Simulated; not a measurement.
# The cost of calculations on C2H4GaN

C2H4GaN (SMILES [GaH2][C]1=NC1) has 8 atoms, and is taken here as neutral and with spin multiplicity 1. A run at the CCSD(T)/def2-TZVPP level (197 basis functions) needed 59 s, on 2 threads of an Intel Xeon at 2.6 GHz. Every run below took under five minutes.

Neighbour distances include: Ga–C 1.95 Å, C–N 1.26 to 1.49 Å, C–C 1.48 Å, Ga–H 1.56 Å. Single points, run with an electronic-structure code. Hardware for each run: 2 threads of an Intel Xeon at 2.6 GHz.

| Method | Basis | Energy (hartree) | Correlation energy (hartree) | HOMO–LUMO gap (eV) | Dipole (D) | Wall time | Notes |
| --- | --- | --- | --- | --- | --- | --- | --- |
| LDA | def2-TZVPP (197 functions) | −2053.96946 | – | 3.07 | – | 1.3 s |  |
| BLYP-D4 | def2-TZVPP (197 functions) | −2058.21147 | – | 3.07 | – | 2.2 s |  |
| B97M-V | def2-TZVPP (197 functions) | −2057.80592 | – | 3.52 | – | 8.0 s |  |
| r²SCAN-D4 | def2-TZVPP (197 functions) | −2058.08877 | – | 3.65 | 2.21 | 4.1 s | also forces |
| BHLYP-D4 | def2-TZVPP (197 functions) | −2058.07128 | – | 6.99 | – | 2.8 s |  |
| HSE06-D4 | def2-TZVPP (197 functions) | −2057.75978 | – | 4.41 | – | 3.2 s |  |
| PBE0-D4 | def2-TZVPP (197 functions) | −2057.76806 | – | 5.17 | – | 2.7 s |  |
| PBE-QIDH | def2-TZVPP (197 functions) | −2057.40245 | – | – | – | 5.5 s | 12 frozen orbitals |
| MP2 | def2-QZVPP (380 functions) | −2056.78657 | −1.02541 | – | – | 22 s | 12 frozen orbitals |
| RPA@PBE | def2-TZVPP (197 functions) | −2056.83942 | −1.18439 | – | – | 4.3 s | 12 frozen orbitals |
| CCSD(T) | def2-TZVPP (197 functions) | −2056.51083 | −0.79623 | – | – | 59 s | 12 frozen orbitals |

On like hardware and at like settings, PBE-QIDH/def2-TZVPP took about 4.2 times as long as LDA/def2-TZVPP, RPA@PBE/def2-TZVPP about 3.3 times and CCSD(T)/def2-TZVPP about 45 times. No ratio to LDA/def2-TZVPP is drawn for r²SCAN-D4/def2-TZVPP or MP2/def2-QZVPP, since the runs differ in settings.

The CCSD(T)/def2-TZVPP run was launched with `dft run in.yaml --threads 2 --pin off --events-out ev --progress --plain --max-ram 4352MiB`.

Times are wall-clock times, each measured once on a shared host, where other jobs can slow it. The times of the program are those of a development build of December 2026. Unless noted, its times include a search for a lower state from other starts. The results hold for the settings shown, and need not be converged.
